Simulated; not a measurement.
What PBE and r²SCAN cost for MgEuTl2

The system is a crystal of composition MgEuTl2. A relaxation of cell and atoms at the r²SCAN level (4 atoms, 10×10×10 k mesh) finished in 3.2 min, on 1 thread of an Arm Neoverse V1. Every run below took under five minutes.

Starting cell: 4 atoms, space group Fm-3m, edges of 5.351 Å, angles of 60°, 27.08 Å³ per atom. Relaxations of cell and atoms, computed with an electronic-structure code. Further output: populations. Settings: a 10×10×10 k mesh; spin-polarised. Each one ran with 1 thread of an Arm Neoverse V1.

Method  Basis        Relaxed volume (Å³/atom)  Gap (eV)  Net moment (μB)  Wall time
PBE     PAW, 420 eV  27.61                     none      6.91             84 s
r²SCAN  PAW, 500 eV  26.87                     none      6.94             3.2 min

No ratio is drawn from the two times, since the runs differ in settings.

The r²SCAN run was launched with:
    dft run input.yaml --threads 1 --pin off --max-ram 2560MiB --backend cpu --events-out ev --progress --plain --runs-dir out

Each time is the wall time of a single run on a host shared with other jobs, which makes it rough. The times of the program are those of a development build of December 2026. With spin, its times can include a search for a lower state. Some runs may not have reached the lowest state. Results belong to these settings; their convergence is not shown here.
